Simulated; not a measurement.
# How long does r²SCAN take for PHTeS?

PHTeS (SMILES S=[PH]=[Te]) has 4 atoms, and is taken here as neutral and with spin multiplicity 1. A run at the r²SCAN-D4/def2-SVP level (67 basis functions) took 1.1 s, on 2 threads of an Arm Neoverse V1.

Neighbour distances: P–Te 2.31 Å, P–S 1.93 Å, P–H 1.40 Å. Single points, computed with an electronic-structure code. Each one ran with 2 threads of an Arm Neoverse V1.
- r²SCAN-D4 (def2-SVP, 67 functions; no search from other starts; core potential): 1.1 s; energy −1007.99875 hartree
- HF (STO-3G, 46 functions): 0.40 s; energy −7277.74642 hartree

No ratio is drawn from the two times, since the runs differ in settings.

The r²SCAN-D4/def2-SVP run was launched with `dft run input.yaml --threads 2 --pin off --max-ram 4350MiB --events-out events.jsonl --progress --plain --runs-dir runs`.

Times are wall-clock times, each measured once on a host shared with other jobs, which makes it rough. The times of the program are those of a development build of December 2026. Unless noted, its times include a search for a lower state from other starts. Results belong to these settings; their convergence is not shown here.
